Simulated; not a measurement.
# C4H2F3NO: results and run times by method

C4H2F3NO (SMILES Fc1ncoc1C(F)F) has 11 atoms, and is taken here as neutral and with spin multiplicity 1. A run at the CCSD(T)/def2-SVP level (136 basis functions) needed 41 s, on 4 threads of an Arm Neoverse V1. Every run below took under a minute.

Neighbour distances include: C–F 1.32 to 1.36 Å, C–O 1.34 to 1.37 Å, C–N 1.30 to 1.36 Å, C–C 1.37 to 1.48 Å. Single points, computed with an electronic-structure code. Hardware for each run: 4 threads of an Arm Neoverse V1.
- MP2 (def2-TZVPP, 307 functions; 9 frozen orbitals): 10 s; energy −582.25173 hartree, correlation energy −1.78452 hartree
- CCSD(T) (def2-SVP, 136 functions; 9 frozen orbitals): 41 s; energy −581.23273 hartree, correlation energy −1.46832 hartree

No cost ratio is given, since the runs differ in settings.

Another geometry was used too. Neighbour distances include: C–F 1.32 to 1.35 Å, C–O 1.33 to 1.36 Å, C–N 1.30 to 1.35 Å, C–C 1.37 to 1.49 Å. Single point, computed with an electronic-structure code. Settings: def2-SVP (136 functions); no search from other starts. r²SCAN-D4 took 2.1 s on 4 threads of an Arm Neoverse V1. Result: energy −582.38221 hartree.

The CCSD(T)/def2-SVP run was launched with `dft run input.yaml --threads 4 --pin off --max-ram 7830MiB --events-out events.jsonl --progress --plain --runs-dir runs`.

Times are wall-clock times, each measured once on a host shared with other jobs, which makes it rough. The times of the program are those of a development build of December 2026. Unless noted, its times include a search for a lower state from other starts. Results belong to these settings; their convergence is not shown here.
